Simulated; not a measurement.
# C2NS at 6 levels of theory: results, times and hardware

C2NS has 4 atoms, and is taken here as neutral and with spin multiplicity 2. A run at the CCSD(T)/def2-TZVPP level (135 basis functions) finished in 69 s, on 2 threads of an Arm Neoverse V2. Every run below took under five minutes.

Neighbour distances: N–S 1.54 Å, C–S 1.61 Å, C–C 1.27 Å. Single points, run with an electronic-structure code. Settings: def2-TZVPP (135 functions); unrestricted. Each one ran with 2 threads of an Arm Neoverse V2.

| Method | Energy (hartree) | Correlation energy (hartree) | Wall time | Notes |
| --- | --- | --- | --- | --- |
| PBE-D4 | −528.64472 | – | 5.0 s |  |
| r²SCAN-D4 | −528.85930 | – | 10 s |  |
| B3LYP-D4 | −528.97578 | – | 4.5 s |  |
| PBE0-D4 | −528.65556 | – | 4.8 s |  |
| ωB97M-V | −528.88946 | – | 13 s |  |
| CCSD(T) | −528.19891 | −0.65221 | 69 s | 8 frozen orbitals |

No ratio to PBE-D4 is drawn for the higher levels, because of different settings or searches for a lower state. ⟨S²⟩ of the unrestricted determinant reaches 1.59, against 0.75 for a pure spin state. The T1 diagnostic reaches 0.061, so coupled cluster is less dependable here than usual.

The CCSD(T) run was launched with `dft run in.yaml --threads 2 --pin off --events-out ev --progress --plain --max-ram 4352MiB`.

Times are wall-clock times, each measured once on a shared host, where other jobs can slow it. The times of the program are those of a development build of December 2026. Unless noted, its times include a search for a lower state from other starts. The results hold for the settings shown, and need not be converged.
